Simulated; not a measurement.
# How long does HSE06 take for Ba8Hf7MoO24?

The system is a supercell of composition Ba8Hf7MoO24 with a charge of +1 per cell. A run at the HSE06 level (40 atoms, 1×1×1 shifted k mesh) finished in 22 s, on one NVIDIA GB200 GPU and 8 threads of an Arm Neoverse V2. Every run below took under a minute.

Cell: 40 atoms, edges of 8.315 Å, angles of 90°, 14.37 Å³ per atom. Single points with forces, populations and analysis of states, run with an electronic-structure code. Settings: a 1×1×1 shifted k mesh; spin-polarised; symmetry off. Hardware for each run: one NVIDIA GB200 GPU and 8 threads of an Arm Neoverse V2.

| Method | Basis | Gap (eV) | Largest force (eV/Å) | Net moment (μB) | Wall time |
| --- | --- | --- | --- | --- | --- |
| r²SCAN | PAW, 500 eV | 0.60 | 0.111 | 1.00 | 5.7 s |
| HSE06 | PAW, 420 eV | 1.94 | 0.414 | 1.00 | 22 s |

No ratio is drawn from the two times, since the runs differ in settings.

The HSE06 run was launched with `dft run in.yaml --threads 8 --pin off --max-ram 118750MiB --runs-dir r --events-out ev --progress --plain --backend cuda --devices 0, --max-vram 170GiB`.

Each time is the wall time of a single run on a host shared with other jobs, which makes it rough. Other jobs may have used the GPU too. The times of the program are those of a development build of December 2026. With spin, its times can include a search for a lower state. Gaps lie between the cell's highest filled and lowest empty level on the k mesh. The 1×1×1 mesh is coarse, and a denser one would cost more. Results belong to these settings; their convergence is not shown here.
